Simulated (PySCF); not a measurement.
# How long does G₀W₀@BP86 take for C2HBrN2O?

C2HBrN2O (SMILES Brc1ncno1) has 7 atoms, and is taken here as neutral and with spin multiplicity 1. A run at the G₀W₀@BP86/def2-SVP level (107 basis functions) took 23 s in PySCF, on 1 thread of an Arm Neoverse V1. Every run below took under a minute.

Neighbour distances include: C–Br 1.83 Å, N–O 1.36 Å, C–O 1.33 Å, C–N 1.30 to 1.36 Å. Single point, run with PySCF 2.14.0. Settings: def2-SVP (107 functions). G₀W₀@BP86 took 23 s on 1 thread of an Arm Neoverse V1. Result: HOMO–LUMO gap 11.06 eV.

The GW gap is that between quasiparticle levels.

Another geometry was used too. Neighbour distances include: C–Br 1.84 Å, N–O 1.36 Å, C–O 1.33 Å, C–N 1.30 to 1.36 Å. TDDFT calculation with polarisability, computed with PySCF 2.14.0 (with in-house routines). Settings: def2-SVPD (152 functions); density fitting. PBE0 (6 singlets and 2 triplets) took 15 s on 1 thread of an Arm Neoverse V2. Result: lowest singlet excitation 5.89 eV, HOMO–LUMO gap 7.10 eV.

The G₀W₀@BP86/def2-SVP run was launched with `OMP_NUM_THREADS=1 python input.py`.

Each time is the wall time of a single run on a host shared with other jobs, which makes it rough. The results hold for the settings shown, and need not be converged.
